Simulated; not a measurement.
# Si2H8O3F2 at 12 levels of theory: results, times and hardware

Si2H8O3F2 has 15 atoms, and is taken here as neutral and with spin multiplicity 1. A run at the CCSD(T)/def2-TZVPP level (351 basis functions) finished in 10 s, on one NVIDIA H100 GPU and 4 threads of an AMD EPYC 7R13 (Zen 3).

Neighbour distances: Si–F 1.60 to 1.61 Å, Si–O 1.67 to 2.05 Å, Si–H 1.48 to 1.49 Å, O–H 0.96 to 0.99 Å. No bond of normal length joins Si2H6O2F2 and H2O, which come within 1.63 Å. The geometry need not be a minimum. Single points, run with an electronic-structure code.

| Method | Basis | Energy (hartree) | Correlation energy (hartree) | HOMO–LUMO gap (eV) | Wall time | Hardware | Notes |
| --- | --- | --- | --- | --- | --- | --- | --- |
| BLYP-D4 | def2-TZVPP (351 functions) | −1009.56047 | – | – | 2.1 s | 1 × NVIDIA H100 + 4 threads, AMD EPYC 7R13 (Zen 3) |  |
| PBE-D4 | def2-TZVPP (351 functions) | −1008.87260 | – | – | 2.8 s | 1 × NVIDIA H100 + 4 threads, AMD EPYC 7R13 (Zen 3) |  |
| B97M-V | def2-TZVPP (351 functions) | −1009.31607 | – | – | 2.9 s | 1 × NVIDIA H100 + 4 threads, AMD EPYC 7R13 (Zen 3) |  |
| r²SCAN-D4 | def2-TZVPP (351 functions) | −1009.36852 | – | – | 2.1 s | 1 × NVIDIA H100 + 4 threads, AMD EPYC 7R13 (Zen 3) |  |
| HF | STO-3G (51 functions) | −993.50132 | – | – | 0.51 s | 4 threads, AMD EPYC 7R13 (Zen 3) |  |
| B3LYP-D4 | def2-TZVPP (351 functions) | −1009.67603 | – | – | 1.9 s | 1 × NVIDIA H100 + 4 threads, AMD EPYC 7R13 (Zen 3) |  |
| PBE0-D4 | def2-TZVPP (351 functions) | −1008.93347 | – | 8.72 | 2.2 s | 1 × NVIDIA H100 + 4 threads, AMD EPYC 7R13 (Zen 3) |  |
| ωB97M-V | def2-TZVPP (351 functions) | −1009.44358 | – | – | 2.4 s | 1 × NVIDIA H100 + 4 threads, AMD EPYC 7R13 (Zen 3) |  |
| B2PLYP | def2-TZVPP (351 functions) | −1009.12074 | – | – | 2.4 s | 1 × NVIDIA H100 + 4 threads, AMD EPYC 7R13 (Zen 3) | 15 frozen orbitals |
| MP2 | def2-QZVPP (665 functions) | −1008.13228 | −1.64793 | – | 4.7 s | 1 × NVIDIA H100 + 4 threads, AMD EPYC 7R13 (Zen 3) | 15 frozen orbitals |
| RPA@PBE | def2-TZVPP (351 functions) | −1008.72253 | −2.37703 | – | 3.4 s | 1 × NVIDIA H100 + 4 threads, AMD EPYC 7R13 (Zen 3) | 15 frozen orbitals |
| CCSD(T) | def2-TZVPP (351 functions) | −1008.04719 | −1.60248 | – | 10 s | 1 × NVIDIA H100 + 4 threads, AMD EPYC 7R13 (Zen 3) | 15 frozen orbitals |

No ratio to PBE-D4/def2-TZVPP is drawn for the higher levels, because of different settings or a GPU on a shared host.

The CCSD(T)/def2-TZVPP run was launched with `dft run in.yaml --threads 4 --pin off --events-out ev --progress --plain --max-ram 46080MiB --backend cuda --devices 0, --max-vram 37GiB`.

Times are wall-clock times, each measured once on a host shared with other jobs, which makes it rough. Other jobs may have used the GPU too. The program was a development build of December 2026, and later builds may differ in speed. Unless noted, its times include a search for a lower state from other starts. The results hold for the settings shown, and need not be converged.
